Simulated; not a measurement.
Timings for Si2NH7O2: BLYP, CCSD(T) and more

Si2NH7O2 (SMILES N[Si](O)(O)[SiH3]) has 12 atoms, and is taken here as neutral and with spin multiplicity 1. A run at the CCSD(T)/def2-TZVPP level (275 basis functions) took 3.5 min, on 4 threads of an Arm Neoverse V2. Every run below took under five minutes.

Neighbour distances include: Si–Si 2.34 Å, Si–O 1.64 Å, Si–N 1.72 Å, Si–H 1.49 Å. Single points, computed with an electronic-structure code. Each run used 4 threads of an Arm Neoverse V2.

Method        Basis                       Energy (hartree)  Correlation energy (hartree)  HOMO–LUMO gap (eV)  Dipole (D)  Wall time  Notes
BLYP-D4       def2-TZVPP (275 functions)  −788.61112        –                             5.64                –           2.3 s
revPBE-D4     def2-TZVPP (275 functions)  −788.47828        –                             5.82                –           2.1 s
B97M-V        def2-TZVPP (275 functions)  −788.44469        –                             6.30                –           8.5 s
r²SCAN-D4     def2-TZVPP (275 functions)  −788.49413        –                             6.45                3.26        4.6 s      also forces
CAM-B3LYP-D4  def2-TZVPP (275 functions)  −788.60066        –                             10.03               –           3.7 s
HSE06-D4      def2-TZVPP (275 functions)  −788.16130        –                             7.16                –           3.3 s
PBE0-D4       def2-TZVPP (275 functions)  −788.18487        –                             7.92                –           3.2 s
PBE-QIDH      def2-TZVPP (275 functions)  −787.98425        –                             –                   –           6.0 s      13 frozen orbitals
MP2           def2-QZVPP (521 functions)  −787.42344        −1.01728                      –                   –           23 s       13 frozen orbitals
RPA@PBE       def2-TZVPP (275 functions)  −787.84697        −1.53688                      –                   –           6.5 s      13 frozen orbitals
CCSD(T)       def2-TZVPP (275 functions)  −787.39641        −1.01914                      –                   –           3.5 min    13 frozen orbitals

At the same numerical settings on the same kind of machine, PBE-QIDH/def2-TZVPP took about 2.6 times as long as BLYP-D4/def2-TZVPP, RPA@PBE/def2-TZVPP about 2.8 times and CCSD(T)/def2-TZVPP about 91 times. No ratio to BLYP-D4/def2-TZVPP is drawn for r²SCAN-D4/def2-TZVPP or MP2/def2-QZVPP, since the runs differ in settings.

The CCSD(T)/def2-TZVPP run was launched with:
    dft run in.yaml --threads 4 --pin off --events-out ev --progress --plain --max-ram 10444MiB

Times are wall-clock times, each measured once on a host shared with other jobs, which makes it rough. The times of the program are those of a development build of December 2026. Unless noted, its times include a search for a lower state from other starts. The results hold for the settings shown, and need not be converged.
